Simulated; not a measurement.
FeCl3: results and run times by method

FeCl3 has 4 atoms, and is taken here with a charge of −1 and with spin multiplicity 7, which need not be its ground state. A run at the PBE0-D4/def2-TZVPD level (186 basis functions) finished in 9.5 s, on 4 threads of an Arm Neoverse V1. Every run below took under a minute.

Neighbour distances: Fe–Cl 2.14 Å. Single points, computed with an electronic-structure code. Settings: def2-TZVPD (186 functions); unrestricted; no search from other starts. Hardware for each run: 4 threads of an Arm Neoverse V1.

Method     Energy (hartree)  Wall time  Notes
PBE-D4     −2643.71575       4.3 s      started from an earlier run
r²SCAN-D4  −2644.40252       24 s       started from an earlier run
PBE0-D4    −2643.81823       9.5 s

No ratio to PBE-D4 is drawn for r²SCAN-D4 or PBE0-D4, because of different settings or a start from an earlier run. The highest filled level lies above zero in at least one run, where the extra charge is then held only by the finite basis.

The PBE0-D4 run was launched with:
    dft run in.yaml --threads 4 --pin off --events-out ev --progress --plain --max-ram 3916MiB

Times are wall-clock times, each measured once on a shared host, where other jobs can slow it. The program was a development build of December 2026, and later builds may differ in speed. The results hold for the settings shown, and need not be converged.
